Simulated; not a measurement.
# Timings for C3H3ClO: LDA and HSE06

C3H3ClO has 8 atoms, and is taken here with a charge of −1 and with spin multiplicity 2. A run at the HSE06-D4/cc-pVDZ level (89 basis functions) took 2.3 s, on 4 threads of an Arm Neoverse V1. Every run below took under ten seconds.

Neighbour distances: C–Cl 1.78 Å, C–O 1.18 Å, C–C 1.33 to 1.47 Å, C–H 1.08 Å. Single point, run with an electronic-structure code. Settings: 6-31++G** (112 functions); unrestricted. LDA took 3.8 s on 4 threads of an Arm Neoverse V1. Result: energy −648.44710 hartree.

Another geometry was used too. Neighbour distances: C–Cl 1.70 Å, C–O 1.29 Å, C–C 1.27 to 1.56 Å, C–H 1.01 to 1.10 Å. No bond of normal length joins C3H2ClO and H, which come within 1.40 Å. The geometry need not be a minimum. Single point with forces, run with an electronic-structure code. Settings: cc-pVDZ (89 functions); unrestricted. HSE06-D4 took 2.3 s on 4 threads of an Arm Neoverse V1. Result: energy −651.08369 hartree.

The HSE06-D4/cc-pVDZ run was launched with `dft run in.yaml --threads 4 --pin off --events-out ev --progress --plain --max-ram 10444MiB`.

Times are wall-clock times, each measured once on a shared host, where other jobs can slow it. The times of the program are those of a development build of December 2026. Unless noted, its times include a search for a lower state from other starts. The results hold for the settings shown, and need not be converged.
